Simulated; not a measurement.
# CH9NOSi2: results and run times by method

CH9NOSi2 (SMILES NC([SiH3])[SiH2]O) has 14 atoms, and is taken here as neutral and with spin multiplicity 1. A run at the CCSD(T)/def2-TZVPP level (303 basis functions) took 18 min, on 4 threads of an Arm Neoverse V2.

Neighbour distances include: Si–O 1.65 Å, Si–C 1.87 to 1.88 Å, C–N 1.47 Å, Si–H 1.49 Å. Single points, computed with an electronic-structure code. Each run used 4 threads of an Arm Neoverse V2.

| Method | Basis | Energy (hartree) | Correlation energy (hartree) | HOMO–LUMO gap (eV) | Dipole (D) | Wall time | Notes |
| --- | --- | --- | --- | --- | --- | --- | --- |
| PBE-D4 | def2-TZVPP (303 functions) | −752.10303 | – | 4.47 | 1.91 | 4.3 s | also forces |
| r²SCAN-D4 | def2-TZVPP (303 functions) | −752.46218 | – | 5.16 | 1.97 | 7.5 s | also forces |
| B3LYP-D4 | def2-TZVPP (303 functions) | −752.67670 | – | 6.19 | 1.99 | 8.0 s | also forces |
| PBE0-D4 | def2-TZVPP (303 functions) | −752.17464 | – | 6.67 | – | 4.9 s |  |
| ωB97X-V | def2-TZVPP (303 functions) | −752.46425 | – | 11.02 | – | 12 s |  |
| B2PLYP | def2-TZVPP (303 functions) | −752.23182 | – | – | – | 8.5 s | 13 frozen orbitals |
| MP2 | def2-QZVPP (581 functions) | −751.39448 | −0.95125 | – | – | 43 s | 13 frozen orbitals |
| CCSD(T) | def2-TZVPP (303 functions) | −751.39226 | −0.97580 | – | – | 18 min | 13 frozen orbitals |

On like hardware and at like settings, r²SCAN-D4/def2-TZVPP took about 1.7 times as long as PBE-D4/def2-TZVPP, and B3LYP-D4/def2-TZVPP about 1.9 times. No ratio to PBE-D4/def2-TZVPP is drawn for the other higher levels, since the runs differ in settings.

The CCSD(T)/def2-TZVPP run was launched with `dft run in.yaml --threads 4 --pin off --events-out ev --progress --plain --max-ram 10444MiB`.

Times are wall-clock times, each measured once on a host shared with other jobs, which makes it rough. The times of the program are those of a development build of December 2026. Unless noted, its times include a search for a lower state from other starts. Results belong to these settings; their convergence is not shown here.
